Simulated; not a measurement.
# How long does CCSD(T) take for C5H6BNSi?

C5H6BNSi (SMILES N#CC1=CC([SiH3])=CB1) has 14 atoms, and is taken here as neutral and with spin multiplicity 1. A run at the CCSD(T)/def2-SVP level (146 basis functions) needed 49 s, on 2 threads of an Arm Neoverse V2. Every run below took under a minute.

Neighbour distances include: Si–C 1.88 Å, C–N 1.16 Å, C–C 1.36 to 1.52 Å, B–C 1.58 to 1.59 Å. Single points, computed with an electronic-structure code. Each run used 2 threads of an Arm Neoverse V2.
- MP2 (def2-TZVPP, 343 functions; 12 frozen orbitals): 18 s; energy −562.11009 hartree, correlation energy −1.16293 hartree
- CCSD(T) (def2-SVP, 146 functions; 12 frozen orbitals): 49 s; energy −561.60619 hartree, correlation energy −1.06272 hartree

No ratio is drawn from the two times, since the runs differ in settings.

Another geometry was used too. Neighbour distances include: Si–C 1.88 Å, C–N 1.15 Å, C–C 1.35 to 1.49 Å, B–C 1.56 to 1.59 Å. Single point, run with an electronic-structure code. Settings: def2-SVP (146 functions); no search from other starts. r²SCAN-D4 took 3.3 s on 2 threads of an Arm Neoverse V2. Result: energy −562.66482 hartree, HOMO–LUMO gap 1.73 eV.

The CCSD(T)/def2-SVP run was launched with `dft run input.yaml --threads 2 --pin off --max-ram 5220MiB --events-out events.jsonl --progress --plain --runs-dir runs`.

Times are wall-clock times, each measured once on a shared host, where other jobs can slow it. The times of the program are those of a development build of December 2026. Unless noted, its times include a search for a lower state from other starts. Results belong to these settings; their convergence is not shown here.
